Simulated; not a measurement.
What r²SCAN and CCSD(T) cost for CH4Si2

CH4Si2 (SMILES C[Si]=[SiH-]) has 7 atoms, and is taken here with a charge of −1 and with spin multiplicity 2. A run at the CCSD(T)/def2-SVPD level (100 basis functions) finished in 14 s, on 2 threads of an Arm Neoverse V2.

Neighbour distances: Si–Si 2.19 Å, Si–C 1.95 Å, Si–H 1.54 Å, C–H 1.10 Å. Single points, computed with an electronic-structure code. Settings: unrestricted. Each one ran with 2 threads of an Arm Neoverse V2.

Method   Basis                        Energy (hartree)  Correlation energy (hartree)  Wall time  Notes
MP2      def2-TZVPPD (201 functions)  −618.41718        −0.39546                      20 s       11 frozen orbitals
CCSD(T)  def2-SVPD (100 functions)    −618.18989        −0.41096                      14 s       11 frozen orbitals

No cost ratio is given, since the runs differ in settings. ⟨S²⟩ of the unrestricted determinant reaches 1.28, against 0.75 for a pure spin state. The T1 diagnostic reaches 0.065, so coupled cluster is less dependable here than usual.

Another geometry was used too. Neighbour distances: Si–Si 2.19 Å, Si–C 1.93 Å, Si–H 1.60 Å, C–H 1.09 to 1.10 Å. Single point, computed with an electronic-structure code. Settings: def2-SVPD (100 functions); unrestricted; no search from other starts. r²SCAN-D4 took 3.6 s on 2 threads of an Arm Neoverse V2. Result: energy −619.16067 hartree.

The CCSD(T)/def2-SVPD run was launched with:
    dft run input.yaml --threads 2 --pin off --max-ram 4350MiB --events-out events.jsonl --progress --plain --runs-dir runs

Each time is the wall time of a single run on a host shared with other jobs, which makes it rough. The program was a development build of December 2026, and later builds may differ in speed. Unless noted, its times include a search for a lower state from other starts. The results hold for the settings shown, and need not be converged.
